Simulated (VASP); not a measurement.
# CdInO2 at 2 levels of theory: results, times and hardware

The system is a periodic cell of composition CdInO2. A run at the B3LYP level (4 atoms, 4×4×2 k mesh) finished in 20 min in VASP, with 1 MPI rank on an AMD EPYC (Zen 5).

Cell: 4 atoms, edges of 3.279, 3.279 and 6.906 Å, angles of 103.6°, 103.6° and 60°, 15.47 Å³ per atom. Single point with forces and stress, run with VASP 6.6.1. Settings: plane waves to 520 eV with PAW (Cd, In_d, O); a 6×6×3 k mesh; no spin polarisation. PBE took 61 s with 1 MPI rank on an Intel Xeon Platinum 8259CL (Cascade Lake). Result: no gap, pressure 5.6 GPa, largest force 0.034 eV/Å.

Another cell: 4 atoms, space group C2/m, edges of 3.406, 3.406 and 5.832 Å, angles of 88.9°, 88.9° and 60.4°, 14.71 Å³ per atom. Single point with forces and stress, run with VASP 6.6.1. Settings: plane waves to 520 eV with PAW (Cd, In_d, O); a 4×4×2 k mesh; no spin polarisation. B3LYP took 20 min with 1 MPI rank on an AMD EPYC (Zen 5). Result: no gap, pressure 13.0 GPa, largest force 0.897 eV/Å.

The forces show that the atoms are well away from equilibrium. The time of B3LYP includes a first step with PBE, which took 16 s.

Each step of the B3LYP run was launched with `mpirun -np 1 vasp_std > vasp.out`.

Times are wall-clock times, each measured once on a shared host, where other jobs can slow it. The 4×4×2 mesh is coarse, and a denser one would cost more. The results hold for the settings shown, and need not be converged.
